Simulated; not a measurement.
How long does RPA@PBE take for K2I?

K2I has 3 atoms, and is taken here with a charge of +1 and with spin multiplicity 3, which need not be its ground state. A run at the RPA@PBE/def2-TZVP level (116 basis functions) needed 6.5 s, on 4 threads of an Arm Neoverse V2, building on an earlier run. Every run below took under a minute.

No bond of normal length joins K, K and I, which come within 4.30 Å. Single points, computed with an electronic-structure code. Settings: def2-TZVP (116 functions); unrestricted; no search from other starts; core potential; started from an earlier run. Each run used 4 threads of an Arm Neoverse V2.

Method     Energy (hartree)  Correlation energy (hartree)  Wall time  Notes
PBE-D4     −1496.91859       –                             8.0 s
r²SCAN-D4  −1497.40234       –                             24 s
HF         −1494.82292       –                             3.0 s
B3LYP-D4   −1497.49687       –                             14 s
BHLYP-D4   −1497.34746       –                             13 s
HSE06-D4   −1497.02232       –                             13 s
MP2        −1495.60724       −0.78432                      2.2 s      14 frozen orbitals
RPA@PBE    −1495.90225       −1.09812                      6.5 s      14 frozen orbitals

No ratio to PBE-D4 is drawn for the higher levels, because of a start from an earlier run.

The RPA@PBE run was launched with:
    dft run in.yaml --threads 4 --pin off --events-out ev --progress --plain --max-ram 3916MiB

Times are wall-clock times, each measured once on a shared host, where other jobs can slow it. The program was a development build of December 2026, and later builds may differ in speed. Results belong to these settings; their convergence is not shown here.
